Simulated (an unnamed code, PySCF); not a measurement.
# What CCSD(T) cost for C4H10OSi2

C4H10OSi2 (SMILES C=CC1C[SiH2]O[SiH2]1) has 17 atoms, and is taken here as neutral and with spin multiplicity 1. A run at the CCSD(T)/def2-SVP level (156 basis functions) took 34 s in the unnamed code, on 4 threads of an Arm Neoverse V2.

Neighbour distances include: Si–O 1.64 Å, Si–C 1.91 to 1.92 Å, C–C 1.32 to 1.54 Å, Si–H 1.46 Å. NMR calculations, run with PySCF 2.14.0 (with in-house routines). Settings: pcSseg-1 (183 functions); density fitting. Each run used 1 thread of an Arm Neoverse V1.

| Method | Mean C shielding (ppm) | Mean H shielding (ppm) | HOMO–LUMO gap (eV) | Notes |
| --- | --- | --- | --- | --- |
| HCTH407 | 104.7 | 27.54 | 5.32 |  |
| PBE0 | 106.0 | 27.59 | 7.38 | also field gradients and fields on a grid |

Another geometry was used too. Neighbour distances include: Si–O 1.69 to 1.70 Å, Si–C 1.91 to 1.93 Å, C–C 1.35 to 1.55 Å, Si–H 1.50 to 1.51 Å. Single points, run with the unnamed code. Each run used 4 threads of an Arm Neoverse V2.

| Method | Basis | Energy (hartree) | Correlation energy (hartree) | Wall time | Notes |
| --- | --- | --- | --- | --- | --- |
| MP2 | def2-TZVPP (379 functions) | −811.34777 | −1.14470 | 16 s | 15 frozen orbitals |
| CCSD(T) | def2-SVP (156 functions) | −810.75853 | −1.03316 | 34 s | 15 frozen orbitals |

No cost ratio is given, since the runs differ in settings.

Neighbour distances include: Si–O 1.64 Å, Si–C 1.91 to 1.92 Å, C–C 1.32 to 1.54 Å, Si–H 1.46 Å. Single point, run with the unnamed code. Settings: def2-SVP (156 functions); no search from other starts. r²SCAN-D4 took 2.4 s on 4 threads of an Arm Neoverse V2. Result: energy −812.15961 hartree.

The CCSD(T)/def2-SVP run was launched with `dft run input.yaml --threads 4 --pin off --max-ram 7830MiB --events-out events.jsonl --progress --plain --runs-dir runs`.

Times are wall-clock times, each measured once on a host shared with other jobs, which makes it rough. The unnamed code was a development build of December 2026, and later builds may differ in speed. Unless noted, its times include a search for a lower state from other starts. The results hold for the settings shown, and need not be converged.
